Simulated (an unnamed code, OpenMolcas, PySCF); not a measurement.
# The cost of calculations on NH

NH has 2 atoms, and is taken here with a charge of +1 and with spin multiplicity 4, which need not be its ground state. A run at the CCSD(T)/def2-QZVPP level (87 basis functions) needed 0.72 s in the unnamed code, on 4 threads of an Arm Neoverse V2.

Neighbour distances: N–H 1.04 Å. Single points, computed with the unnamed code.

| Method | Basis | Energy (hartree) | Correlation energy (hartree) | Wall time | Hardware | Notes |
| --- | --- | --- | --- | --- | --- | --- |
| PBE | aug-cc-pVDZ (32 functions) | −54.65226 | – | 0.30 s | 1 thread, Arm Neoverse V2 | unrestricted |
| r²SCAN | aug-cc-pVDZ (32 functions) | −54.70616 | – | 0.75 s | 1 thread, Arm Neoverse V2 | unrestricted; also forces |
| HF | aug-cc-pVDZ (32 functions) | −54.53120 | – | 0.09 s | 1 thread, Arm Neoverse V2 | unrestricted |
| B3LYP | aug-cc-pVDZ (32 functions) | −54.71947 | – | 0.36 s | 1 thread, Arm Neoverse V2 | unrestricted |
| BHLYP | aug-cc-pVDZ (32 functions) | −54.70722 | – | 0.33 s | 1 thread, Arm Neoverse V2 | unrestricted |
| CAM-B3LYP | aug-cc-pVDZ (32 functions) | −54.69521 | – | 0.39 s | 1 thread, Arm Neoverse V2 | unrestricted |
| B2PLYP | aug-cc-pVDZ (32 functions) | −54.68060 | – | 0.39 s | 1 thread, Arm Neoverse V2 | 1 frozen orbital; unrestricted |
| MP2 | def2-SVP (19 functions) | −54.54787 | −0.07087 | 0.09 s | 1 thread, Arm Neoverse V2 | no frozen orbitals; restricted open-shell |
| RPA@PBE | aug-cc-pVDZ (32 functions) | −54.67335 | −0.14647 | 0.36 s | 1 thread, Arm Neoverse V2 | 1 frozen orbital; unrestricted |
| SC-NEVPT2(3,10) | aug-cc-pVDZ (32 functions) | −54.60255 | – | 2.8 s | 1 thread, Arm Neoverse V2 | frozen core; restricted open-shell; also forces |
| CCSD(T) | aug-cc-pVDZ (32 functions) | −54.61735 | −0.08615 | 0.63 s | 1 thread, Arm Neoverse V2 | 1 frozen orbital; unrestricted; also forces |
| CCSD(T) | def2-QZVPP (87 functions) | −54.65856 | −0.11160 | 0.72 s | 4 threads, Arm Neoverse V2 | 1 frozen orbital; unrestricted |
| CCSDT | cc-pVDZ (19 functions) | −54.61389 | −0.08619 | 1.4 s | 1 thread, Arm Neoverse V2 | 1 frozen orbital; restricted open-shell; also forces |
| CCSDT(Q) | aug-cc-pVDZ (32 functions) | −54.61765 | −0.08644 | 1.8 s | 1 thread, Arm Neoverse V2 | 1 frozen orbital; unrestricted |
| full CI | aug-cc-pVDZ (32 functions) | −54.61755 | – | 12 s | 1 thread, Arm Neoverse V2 | 1 frozen orbital; restricted open-shell |

No ratio to PBE/aug-cc-pVDZ is drawn for the higher levels, because of different hardware or settings or searches for a lower state. CCSDT(Q)/aug-cc-pVDZ lies 0.30 millihartree below CCSD(T)/aug-cc-pVDZ.

Another geometry was used too. Neighbour distances: N–H 1.09 Å. Single points, computed with PySCF 2.14.0. Settings: def2-SVP (19 functions); unrestricted. Hardware for each run: 1 thread of an Arm Neoverse V1.

| Method | Energy (hartree) | Correlation energy (hartree) | Notes |
| --- | --- | --- | --- |
| PBE | −54.60610 | – |  |
| r²SCAN | −54.65828 | – |  |
| B3LYP | −54.67251 | – |  |
| B2PLYP | −54.63130 | – | 1 frozen orbital |
| MP2 | −54.54743 | −0.06776 | 1 frozen orbital |
| CISD | −54.56266 | −0.08299 | 1 frozen orbital |
| CCSD(T) | −54.56428 | −0.08461 | 1 frozen orbital |
| CCSDT | −54.56451 | −0.08484 | 1 frozen orbital |

No ratio to PBE is drawn for the higher levels, because of a very short run. CCSDT lies 0.23 millihartree below CCSD(T).

The geometry is the same as just above. Single points, computed with OpenMolcas 26.06. Settings: 6-31G** (19 functions). Hardware for each run: 1 thread of an AMD EPYC 9R45 (Zen 5).

| Method | Energy (hartree) | Notes |
| --- | --- | --- |
| PBE | −54.64770 | unrestricted |
| r²SCAN | −54.69979 | unrestricted |
| HF | −54.52359 | unrestricted |
| PBE0 | −54.66044 | unrestricted |
| CCSD(T) | −54.60798 | 1 frozen orbital; restricted open-shell |

No ratio to PBE is drawn for r²SCAN, PBE0 or CCSD(T), because of different settings or a very short run.

The CCSD(T)/def2-QZVPP run was launched with `dft run in.yaml --threads 4 --pin off --events-out ev --progress --plain --max-ram 9574MiB`.

Times are wall-clock times, each measured once on a shared host, where other jobs can slow it. The times of the unnamed code are those of a development build of December 2026. Unless noted, its times include a search for a lower state from other starts. The results hold for the settings shown, and need not be converged.
